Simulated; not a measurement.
How long does CCSD(T) take for CH5B2N?

CH5B2N (SMILES BBC=N) has 9 atoms, and is taken here as neutral and with spin multiplicity 1. A run at the CCSD(T)/def2-TZVPP level (194 basis functions) took 87 s, on 2 threads of an Arm Neoverse N1. Every run below took under five minutes.

Neighbour distances include: C–N 1.27 Å, B–C 1.56 Å, B–B 1.63 Å, N–H 1.02 Å. Single points, computed with an electronic-structure code. Each run used 2 threads of an Arm Neoverse N1.

Method     Basis                       Energy (hartree)  Correlation energy (hartree)  HOMO–LUMO gap (eV)  Dipole (D)  Wall time  Notes
LDA        def2-TZVPP (194 functions)  −144.11226        –                             2.77                –           1.8 s
BLYP-D4    def2-TZVPP (194 functions)  −145.48364        –                             3.00                –           3.4 s
B97M-V     def2-TZVPP (194 functions)  −145.54727        –                             3.63                –           15 s
r²SCAN-D4  def2-TZVPP (194 functions)  −145.43736        –                             3.51                1.82        7.0 s      also forces
HSE06-D4   def2-TZVPP (194 functions)  −145.33385        –                             4.50                –           4.4 s
PBE0-D4    def2-TZVPP (194 functions)  −145.34330        –                             5.28                –           4.2 s
ωB97X-V    def2-TZVPP (194 functions)  −145.48887        –                             9.91                –           12 s
PBE-QIDH   def2-TZVPP (194 functions)  −145.31122        –                             –                   –           8.0 s      4 frozen orbitals
MP2        def2-QZVPP (378 functions)  −145.16935        −0.58922                      –                   –           31 s       4 frozen orbitals
RPA@PBE    def2-TZVPP (194 functions)  −145.49394        −0.96670                      –                   –           9.0 s      4 frozen orbitals
CCSD(T)    def2-TZVPP (194 functions)  −145.19242        −0.61910                      –                   –           87 s       4 frozen orbitals

With matching settings and hardware, PBE-QIDH/def2-TZVPP took about 4.5 times as long as LDA/def2-TZVPP, RPA@PBE/def2-TZVPP about 5.0 times and CCSD(T)/def2-TZVPP about 48 times. No ratio to LDA/def2-TZVPP is drawn for r²SCAN-D4/def2-TZVPP or MP2/def2-QZVPP, since the runs differ in settings.

The CCSD(T)/def2-TZVPP run was launched with:
    dft run in.yaml --threads 2 --pin off --events-out ev --progress --plain --max-ram 4352MiB

Times are wall-clock times, each measured once on a host shared with other jobs, which makes it rough. The program was a development build of December 2026, and later builds may differ in speed. Unless noted, its times include a search for a lower state from other starts. The results hold for the settings shown, and need not be converged.
